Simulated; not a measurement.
Ga3 at 12 levels of theory: results, times and hardware

Ga3 has 3 atoms, and is taken here as neutral and with spin multiplicity 2. A run at the CCSD(T)/def2-TZVPP level (144 basis functions) needed 3.3 min, on 2 threads of an Intel Xeon Platinum 8375C (Ice Lake), building on an earlier run. Every run below took under five minutes.

Neighbour distances: Ga–Ga 2.52 Å. Single points, run with an electronic-structure code. Settings: unrestricted; no search from other starts; started from an earlier run. Each run used 2 threads of an Intel Xeon Platinum 8375C (Ice Lake).

Method     Basis                       Energy (hartree)  Correlation energy (hartree)  Dipole (D)  Wall time  Notes
PBE-D4     def2-TZVP (144 functions)   −5773.68375       –                             –           7.0 s
revPBE-D4  def2-TZVP (144 functions)   −5774.13713       –                             –           5.5 s
B97M-V     def2-TZVP (144 functions)   −5773.42126       –                             –           36 s
r²SCAN-D4  def2-TZVP (144 functions)   −5774.50691       –                             –           72 s
HF         def2-TZVP (144 functions)   −5769.71405       –                             0.62        40 s       also forces
B3LYP-D4   def2-TZVP (144 functions)   −5774.69929       –                             –           10 s
LC-ωPBE    def2-TZVP (144 functions)   −5773.73108       –                             –           35 s
ωB97M-V    def2-TZVP (144 functions)   −5774.22311       –                             –           31 s
B2PLYP     def2-TZVP (144 functions)   −5773.44538       –                             –           81 s       27 frozen orbitals
MP2        def2-TZVP (144 functions)   −5770.31983       −0.60578                      –           36 s       27 frozen orbitals
RPA@PBE    def2-TZVP (144 functions)   −5770.58312       −0.95046                      –           4.8 s      27 frozen orbitals
CCSD(T)    def2-TZVPP (144 functions)  −5770.36246       −0.64840                      –           3.3 min    27 frozen orbitals

No ratio to PBE-D4/def2-TZVP is drawn for the higher levels, because of different settings or a start from an earlier run. ⟨S²⟩ of the unrestricted determinant reaches 1.71, against 0.75 for a pure spin state. The T1 diagnostic reaches 0.078, so coupled cluster is less dependable here than usual.

The CCSD(T)/def2-TZVPP run was launched with:
    dft run in.yaml --threads 2 --pin off --events-out ev --progress --plain --max-ram 4352MiB

Each time is the wall time of a single run on a host shared with other jobs, which makes it rough. The program was a development build of December 2026, and later builds may differ in speed. Results belong to these settings; their convergence is not shown here.
